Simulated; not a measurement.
# How long does CCSD(T) take for CH4FNSi?

CH4FNSi (SMILES N=C(F)[SiH3]) has 8 atoms, and is taken here as neutral and with spin multiplicity 1. A run at the CCSD(T)/def2-TZVPP level (191 basis functions) needed 46 s, on 2 threads of an Arm Neoverse V2.

Neighbour distances include: Si–C 1.90 Å, C–F 1.35 Å, C–N 1.25 Å, Si–H 1.48 Å. Single points, computed with an electronic-structure code. Each run used 2 threads of an Arm Neoverse V2.

| Method | Basis | Energy (hartree) | Correlation energy (hartree) | HOMO–LUMO gap (eV) | Dipole (D) | Wall time | Notes |
| --- | --- | --- | --- | --- | --- | --- | --- |
| LDA | def2-TZVPP (191 functions) | −482.04943 | – | 4.83 | – | 1.0 s |  |
| BLYP-D4 | def2-TZVPP (191 functions) | −484.63823 | – | 4.96 | – | 1.8 s |  |
| B97M-V | def2-TZVPP (191 functions) | −484.54506 | – | 5.58 | – | 6.5 s |  |
| r²SCAN-D4 | def2-TZVPP (191 functions) | −484.54494 | – | 5.41 | 2.82 | 3.7 s | also forces |
| CAM-B3LYP-D4 | def2-TZVPP (191 functions) | −484.60946 | – | 10.10 | – | 2.4 s |  |
| HSE06-D4 | def2-TZVPP (191 functions) | −484.32307 | – | 6.66 | – | 2.4 s |  |
| PBE0-D4 | def2-TZVPP (191 functions) | −484.33898 | – | 7.45 | – | 2.2 s |  |
| B2PLYP | def2-TZVPP (191 functions) | −484.41498 | – | – | – | 3.9 s | 8 frozen orbitals |
| MP2 | def2-QZVPP (361 functions) | −483.89364 | −0.78888 | – | – | 12 s | 8 frozen orbitals |
| RPA@PBE | def2-TZVPP (191 functions) | −484.22254 | −1.19153 | – | – | 3.7 s | 8 frozen orbitals |
| CCSD(T) | def2-TZVPP (191 functions) | −483.87734 | −0.79045 | – | – | 46 s | 8 frozen orbitals |

At the same numerical settings on the same kind of machine, B2PLYP/def2-TZVPP took about 3.9 times as long as LDA/def2-TZVPP, RPA@PBE/def2-TZVPP about 3.7 times and CCSD(T)/def2-TZVPP about 46 times. No ratio to LDA/def2-TZVPP is drawn for r²SCAN-D4/def2-TZVPP or MP2/def2-QZVPP, since the runs differ in settings.

The CCSD(T)/def2-TZVPP run was launched with `dft run in.yaml --threads 2 --pin off --events-out ev --progress --plain --max-ram 4352MiB`.

Times are wall-clock times, each measured once on a shared host, where other jobs can slow it. The times of the program are those of a development build of December 2026. Unless noted, its times include a search for a lower state from other starts. The results hold for the settings shown, and need not be converged.
